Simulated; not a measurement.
# Timings for C2H8BNNa: HF and r²SCAN

C2H8BNNa has 13 atoms, and is taken here with a charge of +1 and with spin multiplicity 1. A run at the r²SCAN-D4/def2-SVP level (111 basis functions) finished in 2.1 s, on 2 threads of an Arm Neoverse V1.

Neighbour distances include: Na–C 2.79 Å, Na–B 2.64 Å, C–N 1.45 Å, B–N 1.36 Å. Single points, run with an electronic-structure code. Each run used 2 threads of an Arm Neoverse V1.

| Method | Basis | Energy (hartree) | Wall time | Notes |
| --- | --- | --- | --- | --- |
| r²SCAN-D4 | def2-SVP (111 functions) | −322.47377 | 2.1 s | no search from other starts |
| HF | STO-3G (37 functions) | −317.44387 | 0.16 s |  |

No ratio is drawn from the two times, since the runs differ in settings.

The r²SCAN-D4/def2-SVP run was launched with `dft run input.yaml --threads 2 --pin off --max-ram 4350MiB --events-out events.jsonl --progress --plain --runs-dir runs`.

Times are wall-clock times, each measured once on a host shared with other jobs, which makes it rough. The times of the program are those of a development build of December 2026. Unless noted, its times include a search for a lower state from other starts. The results hold for the settings shown, and need not be converged.
